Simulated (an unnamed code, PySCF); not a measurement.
# Timings for C2H6GeSi: PBE, CCSD(T) and more

C2H6GeSi (SMILES C#[C][GeH2][SiH3]) has 10 atoms, and is taken here as neutral and with spin multiplicity 1. A run at the CCSD(T)/def2-TZVPP level (236 basis functions) took 2.0 min in the unnamed code, on 4 threads of an Arm Neoverse V1.

Neighbour distances include: Ge–Si 2.38 Å, Ge–C 1.90 Å, C–C 1.21 Å, Ge–H 1.54 Å. Single points, run with the unnamed code. Hardware for each run: 4 threads of an Arm Neoverse V1.

| Method | Basis | Energy (hartree) | Correlation energy (hartree) | HOMO–LUMO gap (eV) | Dipole (D) | Wall time | Notes |
| --- | --- | --- | --- | --- | --- | --- | --- |
| PBE-D4 | def2-TZVPP (236 functions) | −2445.70553 | – | 5.76 | 0.31 | 2.3 s | also forces |
| r²SCAN-D4 | def2-TZVPP (236 functions) | −2446.19387 | – | 6.23 | 0.33 | 4.4 s | also forces |
| B3LYP-D4 | def2-TZVPP (236 functions) | −2446.36849 | – | 7.35 | 0.34 | 4.4 s | also forces |
| PBE0-D4 | def2-TZVPP (236 functions) | −2445.79800 | – | 7.77 | – | 2.9 s |  |
| ωB97X-V | def2-TZVPP (236 functions) | −2446.02008 | – | 12.12 | – | 7.5 s |  |
| B2PLYP | def2-TZVPP (236 functions) | −2445.71903 | – | – | – | 5.5 s | 16 frozen orbitals |
| MP2 | def2-QZVPP (453 functions) | −2444.53841 | −0.98015 | – | – | 21 s | 16 frozen orbitals |
| CCSD(T) | def2-TZVPP (236 functions) | −2444.26377 | −0.75938 | – | – | 2.0 min | 16 frozen orbitals |

At the same numerical settings on the same kind of machine, r²SCAN-D4/def2-TZVPP took about 1.9 times as long as PBE-D4/def2-TZVPP, and B3LYP-D4/def2-TZVPP about 1.9 times. No ratio to PBE-D4/def2-TZVPP is drawn for the other higher levels, since the runs differ in settings.

Another geometry was used too. Neighbour distances include: Ge–Si 2.34 Å, Ge–C 1.90 Å, C–C 1.20 Å, Ge–H 1.51 Å. TDDFT calculations with polarisability, run with PySCF 2.14.0 (with in-house routines). Settings: def2-SVPD (150 functions); density fitting. Each one ran with 1 thread of an Arm Neoverse N1.

| Method | Lowest singlet excitation (eV) | HOMO–LUMO gap (eV) | Notes |
| --- | --- | --- | --- |
| BP86 | 6.00 | 5.88 | 1 singlet; continuum solvent, benzene |
| PBE0 | 6.18 | 7.85 | 6 singlets and 2 triplets; also fields on a grid |

The CCSD(T)/def2-TZVPP run was launched with `dft run in.yaml --threads 4 --pin off --events-out ev --progress --plain --max-ram 10444MiB`.

Each time is the wall time of a single run on a shared host, where other jobs can slow it. The times of the unnamed code are those of a development build of December 2026. Unless noted, its times include a search for a lower state from other starts. The results hold for the settings shown, and need not be converged.
